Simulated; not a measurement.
Al2H2OF: results and run times by method

Al2H2OF (SMILES [O-][AlH][AlH][F]) has 6 atoms, and is taken here with a charge of −1 and with spin multiplicity 1. A run at the CCSD(T)/def2-TZVPPD level (210 basis functions) needed 77 s, on 2 threads of an Arm Neoverse V2. Every run below took under five minutes.

Neighbour distances: Al–Al 2.64 Å, Al–F 1.69 Å, Al–O 1.63 Å, Al–H 1.64 Å. Single points, computed with an electronic-structure code. Settings: def2-TZVPPD (210 functions). Each run used 2 threads of an Arm Neoverse V2.

Method     Energy (hartree)  Correlation energy (hartree)  HOMO–LUMO gap (eV)  Wall time  Notes
PBE-D4     −660.91749        –                             –                   2.9 s
r²SCAN-D4  −661.22523        –                             –                   6.0 s
B3LYP-D4   −661.41588        –                             –                   3.8 s
PBE0-D4    −660.94931        –                             3.28                3.4 s
ωB97M-V    −661.27446        –                             –                   12 s
CCSD(T)    −660.21248        −0.71684                      –                   77 s       12 frozen orbitals

On like hardware and at like settings, r²SCAN-D4 took about 2.1 times as long as PBE-D4, ωB97M-V about 4.0 times and CCSD(T) about 26 times.

The CCSD(T) run was launched with:
    dft run in.yaml --threads 2 --pin off --events-out ev --progress --plain --max-ram 4352MiB

Each time is the wall time of a single run on a host shared with other jobs, which makes it rough. The times of the program are those of a development build of December 2026. Unless noted, its times include a search for a lower state from other starts. The results hold for the settings shown, and need not be converged.
